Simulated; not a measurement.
C2H5FSi2: results and run times by method

C2H5FSi2 (SMILES FC1=C[SiH2][SiH2]1) has 10 atoms, and is taken here as neutral and with spin multiplicity 1. A run at the CCSD(T)/def2-TZVPP level (247 basis functions) needed 29 s, on 4 threads of an AMD EPYC 9R45 (Zen 5).

Neighbour distances include: Si–Si 2.33 Å, Si–C 1.87 to 1.89 Å, C–F 1.34 Å, C–C 1.34 Å. Single points, run with an electronic-structure code. Each run used 4 threads of an AMD EPYC 9R45 (Zen 5).

Method     Basis                       Energy (hartree)  Correlation energy (hartree)  HOMO–LUMO gap (eV)  Dipole (D)  Wall time  Notes
PBE-D4     def2-TZVPP (247 functions)  −757.60614        –                             5.13                0.84        0.90 s     also forces
r²SCAN-D4  def2-TZVPP (247 functions)  −757.95542        –                             5.55                0.93        1.5 s      also forces
PBE0-D4    def2-TZVPP (247 functions)  −757.66838        –                             7.28                –           1.1 s
ωB97M-V    def2-TZVPP (247 functions)  −757.98995        –                             11.43               1.09        3.8 s      also forces
ωB97X-V    def2-TZVPP (247 functions)  −757.94740        –                             11.80               –           2.8 s
B2PLYP     def2-TZVPP (247 functions)  −757.72616        –                             –                   –           1.9 s      13 frozen orbitals
MP2        def2-QZVPP (461 functions)  −756.88265        −0.85907                      –                   –           6.5 s      13 frozen orbitals
CCSD(T)    def2-TZVPP (247 functions)  −756.87518        −0.87697                      –                   –           29 s       13 frozen orbitals

On like hardware and at like settings, B2PLYP/def2-TZVPP took about 1.8 times as long as PBE0-D4/def2-TZVPP, and CCSD(T)/def2-TZVPP about 28 times. No ratio to PBE0-D4/def2-TZVPP is drawn for MP2/def2-QZVPP, since the runs differ in settings.

The CCSD(T)/def2-TZVPP run was launched with:
    dft run in.yaml --threads 4 --pin off --events-out ev --progress --plain --max-ram 10444MiB

Times are wall-clock times, each measured once on a shared host, where other jobs can slow it. The program was a development build of December 2026, and later builds may differ in speed. Unless noted, its times include a search for a lower state from other starts. The results hold for the settings shown, and need not be converged.
